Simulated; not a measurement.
# What PBE and r²SCAN cost for Zr6Rh7Al16

The system is a periodic cell of composition Zr6Rh7Al16. A run at the r²SCAN level (29 atoms, 5×5×5 k mesh) finished in 2.2 min, on 1 thread of an Intel Xeon Platinum 8488C (Sapphire Rapids). Every run below took under five minutes.

Cell: 29 atoms, space group Fm-3m, edges of 8.752 Å, angles of 60°, 16.34 Å³ per atom. Single points with forces and stress, run with an electronic-structure code. Settings: no spin polarisation.

| Method | Basis | k mesh | Gap (eV) | Pressure (GPa) | Largest force (eV/Å) | Wall time | Hardware | Notes |
| --- | --- | --- | --- | --- | --- | --- | --- | --- |
| PBE | PAW, 420 eV | 4×4×4 | none | −1.3 | 0.104 | 29 s | 1 thread, Arm Neoverse V2 |  |
| r²SCAN | PAW, 500 eV | 5×5×5 | none | −3.5 | 0.079 | 2.2 min | 1 thread, Intel Xeon Platinum 8488C (Sapphire Rapids) | also populations, fields on a grid and field gradients |

No ratio is drawn from the two times, since the runs differ in hardware and settings.

The r²SCAN run was launched with `dft run input.yaml --threads 1 --pin off --max-ram 2560MiB --backend cpu --events-out ev --progress --plain --runs-dir out`.

Times are wall-clock times, each measured once on a host shared with other jobs, which makes it rough. The program was a development build of December 2026, and later builds may differ in speed. The results hold for the settings shown, and need not be converged.
